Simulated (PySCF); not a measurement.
# Timings for C2O4Y: r²SCAN and TPSSh

C2O4Y has 7 atoms, and is taken here with a charge of +1 and with spin multiplicity 1. A run at the TPSSh level (115 basis functions) needed 17 s in PySCF, on 2 threads of an Arm Neoverse V2, building on an earlier run. Every run below took under a minute.

Neighbour distances: Y–O 1.97 Å, Y–C 2.93 Å, C–O 1.18 to 1.37 Å, C–C 1.57 Å. Single points with forces, computed with PySCF 2.14.0. Settings: Y def2-SVP with ECP28, O def2-SVP, C def2-SVP (115 functions); density fitting; started from an earlier run. Each run used 2 threads of an Arm Neoverse V2.
- r²SCAN: 21 s; energy −414.83194 hartree, HOMO–LUMO gap 2.75 eV
- TPSSh: 17 s; energy −414.99167 hartree, HOMO–LUMO gap 3.03 eV

No ratio is drawn from the two times, because of a start from an earlier run.

The TPSSh run was launched with `OMP_NUM_THREADS=2 python run.py`.

Each time is the wall time of a single run on a host shared with other jobs, which makes it rough. Results belong to these settings; their convergence is not shown here.
